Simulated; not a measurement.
# Ba3SrS4 at 2 levels of theory: results, times and hardware

The system is a crystal of composition Ba3SrS4. A run at the r²SCAN level (8 atoms, 6×6×2 k mesh) needed 19 s, on 2 threads of an Arm Neoverse V1.

Cell: 8 atoms, space group P4/mmm, edges of 4.487, 4.487 and 12.665 Å, angles of 90°, 31.87 Å³ per atom. Single points with forces, stress and bands on a path, computed with an electronic-structure code. Settings: a 6×6×2 k mesh; no spin polarisation. Each run used 2 threads of an Arm Neoverse V1.
- PBE (plane waves to 420 eV with PAW): 8.8 s; gap 2.24 eV, pressure 0.1 GPa, largest force 0.014 eV/Å
- r²SCAN (plane waves to 500 eV with PAW): 19 s; gap 2.59 eV, pressure 0.0 GPa, largest force 0.001 eV/Å

No ratio is drawn from the two times, since the runs differ in settings.

The r²SCAN run was launched with `dft run input.yaml --threads 2 --pin off --max-ram 3686MiB --backend cpu --events-out ev --progress --plain --runs-dir out`.

Times are wall-clock times, each measured once on a shared host, where other jobs can slow it. The times of the program are those of a development build of December 2026. Gaps are read on the k mesh, which can miss the band edges. Results belong to these settings; their convergence is not shown here.
